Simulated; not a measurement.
# What PBEsol and r²SCAN cost for K2TeCl6

The system is a crystal of composition K2TeCl6. A relaxation of cell and atoms at the r²SCAN+rVV10 level (9 atoms, 6×6×6 k mesh) took 5.0 min, on 4 threads of an AMD EPYC (Zen 3).

Starting cell: 9 atoms, space group I4/mmm, edges of 11.464 Å, angles of 153.5°, 153.5° and 37.8°, 33.24 Å³ per atom. Relaxation of cell and atoms, run with an electronic-structure code. Settings: plane waves to 500 eV with PAW; a 6×6×6 k mesh; no spin polarisation. r²SCAN+rVV10 took 5.0 min on 4 threads of an AMD EPYC (Zen 3). Result: relaxed volume 31.38 Å³/atom, no gap.

Starting cell: 9 atoms, space group I4/mmm, edges of 10.597 Å, angles of 152°, 152° and 40°, 29.02 Å³ per atom. Relaxation of cell and atoms, computed with an electronic-structure code. Settings: plane waves to 420 eV with PAW; a 6×6×6 k mesh; no spin polarisation. PBEsol took 2.7 min on 4 threads of an AMD EPYC (Zen 3). Result: relaxed volume 33.24 Å³/atom, no gap.

The r²SCAN+rVV10 run was launched with `dft run input.yaml --threads 4 --pin off --max-ram 4608MiB --backend cpu --events-out ev --progress --plain --runs-dir out`.

Times are wall-clock times, each measured once on a host shared with other jobs, which makes it rough. The program was a development build of December 2026, and later builds may differ in speed. The results hold for the settings shown, and need not be converged.
